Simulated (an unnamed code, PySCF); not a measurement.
# C2H11NSi2 at 4 levels of theory: results, times and hardware

C2H11NSi2 (SMILES C[SiH](C)N[SiH3]) has 16 atoms, and is taken here as neutral and with spin multiplicity 1. A run at the CCSD(T)/def2-SVP level (133 basis functions) finished in 33 s in the unnamed code, on 2 threads of an Intel Xeon at 2.5 GHz (Skylake/Cascade Lake).

Neighbour distances include: Si–N 1.74 to 1.76 Å, Si–C 1.88 to 1.89 Å, Si–H 1.49 to 1.50 Å, N–H 1.02 Å. Single points, run with the unnamed code. Each one ran with 2 threads of an Intel Xeon at 2.5 GHz (Skylake/Cascade Lake).

| Method | Basis | Energy (hartree) | Correlation energy (hartree) | Wall time | Notes |
| --- | --- | --- | --- | --- | --- |
| MP2 | def2-TZVPP (331 functions) | −715.43424 | −0.82549 | 31 s | 13 frozen orbitals |
| CCSD(T) | def2-SVP (133 functions) | −715.00273 | −0.75927 | 33 s | 13 frozen orbitals |

No cost ratio is given, since the runs differ in settings.

Another geometry was used too. Neighbour distances include: Si–N 1.74 to 1.75 Å, Si–C 1.87 to 1.88 Å, Si–H 1.49 to 1.50 Å, N–H 1.02 Å. NMR calculation with field gradients, run with PySCF 2.14.0 (with in-house routines). Settings: pcSseg-1 (154 functions); density fitting; PBE0 on 1 thread of an AMD EPYC 9R45 (Zen 5). Result: mean C shielding 184.8 ppm, mean H shielding 29.50 ppm, HOMO–LUMO gap 7.81 eV.

Another geometry was used too. Neighbour distances include: Si–N 1.73 to 1.74 Å, Si–C 1.90 Å, Si–H 1.46 to 1.48 Å, N–H 1.01 Å. Single point, computed with the unnamed code. Settings: def2-SVP (133 functions); no search from other starts. r²SCAN-D4 took 11 s on 2 threads of an Intel Xeon at 2.5 GHz (Skylake/Cascade Lake). Result: energy −716.20753 hartree, HOMO–LUMO gap 6.32 eV.

The CCSD(T)/def2-SVP run was launched with `dft run input.yaml --threads 2 --pin off --max-ram 5220MiB --events-out events.jsonl --progress --plain --runs-dir runs`.

Times are wall-clock times, each measured once on a shared host, where other jobs can slow it. The unnamed code was a development build of December 2026, and later builds may differ in speed. Unless noted, its times include a search for a lower state from other starts. The results hold for the settings shown, and need not be converged.
